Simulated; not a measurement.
# How long does r²SCAN take for CuSiPH4?

CuSiPH4 has 7 atoms, and is taken here as neutral and with spin multiplicity 1. A run at the r²SCAN-D4/def2-SVP level (87 basis functions) needed 8.7 s, on 1 thread of an AMD EPYC (Zen 3). Every run below took under a minute.

Neighbour distances: Cu–P 2.30 Å, Si–P 2.14 Å, Cu–H 1.52 Å, P–H 1.40 Å. No bond of normal length joins CuSiPH2, H and H, which come within 0.78 Å. Single points, computed with an electronic-structure code. Each one ran with 1 thread of an AMD EPYC (Zen 3).
- r²SCAN-D4 (def2-SVP, 87 functions; no search from other starts): 8.7 s; energy −2273.15712 hartree
- HF (STO-3G, 40 functions): 11 s; energy −2244.93827 hartree

No ratio is drawn from the two times, since the runs differ in settings.

The r²SCAN-D4/def2-SVP run was launched with `dft run input.yaml --threads 1 --pin off --max-ram 2610MiB --events-out events.jsonl --progress --plain --runs-dir runs`.

Each time is the wall time of a single run on a host shared with other jobs, which makes it rough. The times of the program are those of a development build of December 2026. Unless noted, its times include a search for a lower state from other starts. The results hold for the settings shown, and need not be converged.
